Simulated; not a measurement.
What PBE and CCSD(T) cost for C2H5NSi

C2H5NSi (SMILES C=[Si]1CN1) has 9 atoms, and is taken here as neutral and with spin multiplicity 1. A run at the CCSD(T)/def2-TZVPP level (205 basis functions) took 53 s, on 2 threads of an Arm Neoverse V2. Every run below took under a minute.

Neighbour distances include: Si–N 1.66 Å, Si–C 1.69 to 1.82 Å, C–N 1.51 Å, N–H 1.00 Å. Single points, run with an electronic-structure code. Settings: def2-TZVPP (205 functions). Each one ran with 2 threads of an Arm Neoverse V2.

Method     Energy (hartree)  Correlation energy (hartree)  HOMO–LUMO gap (eV)  Wall time  Notes
PBE-D4     −423.12141        –                             –                   1.9 s
r²SCAN-D4  −423.32991        –                             –                   3.9 s
B3LYP-D4   −423.46807        –                             –                   2.1 s
PBE0-D4    −423.15637        –                             5.86                2.4 s
ωB97M-V    −423.35447        –                             –                   7.5 s
CCSD(T)    −422.70255        −0.71674                      –                   53 s       8 frozen orbitals

At the same numerical settings on the same kind of machine, r²SCAN-D4 took about 2.1 times as long as PBE-D4, ωB97M-V about 4.1 times and CCSD(T) about 28 times.

The CCSD(T) run was launched with:
    dft run in.yaml --threads 2 --pin off --events-out ev --progress --plain --max-ram 4352MiB

Times are wall-clock times, each measured once on a host shared with other jobs, which makes it rough. The times of the program are those of a development build of December 2026. Unless noted, its times include a search for a lower state from other starts. Results belong to these settings; their convergence is not shown here.
